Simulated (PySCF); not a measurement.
How long does PBE0 take for C7H8P?

C7H8P (SMILES C=Cc1c[p-]c(C)c1) has 16 atoms, and is taken here with a charge of −1 and with spin multiplicity 1. A TDDFT calculation at the PBE0/def2-SVPD level (228 basis functions) needed 45 s in PySCF, on 1 thread of an Arm Neoverse V1. Every run below took under a minute.

Neighbour distances: C–P 1.73 to 1.77 Å, C–C 1.34 to 1.50 Å, C–H 1.08 to 1.09 Å. TDDFT calculations with polarisability, run with PySCF 2.14.0 (with in-house routines). Settings: density fitting. Each run used 1 thread of an Arm Neoverse V1.

Method     Basis                      Lowest singlet excitation (eV)  HOMO–LUMO gap (eV)  Wall time  Notes
PBE        def2-SVPD (228 functions)  3.37                            2.88                50 s       1 singlet
CAM-B3LYP  pcSseg-1 (183 functions)   4.42                            6.67                30 s       1 singlet; Tamm–Dancoff
PBE0       def2-SVPD (228 functions)  3.89                            4.47                45 s       6 singlets and 2 triplets

No ratio to PBE/def2-SVPD is drawn for CAM-B3LYP/pcSseg-1 or PBE0/def2-SVPD, since the runs differ in settings.

Times are wall-clock times, each measured once on a host shared with other jobs, which makes it rough. The results hold for the settings shown, and need not be converged.
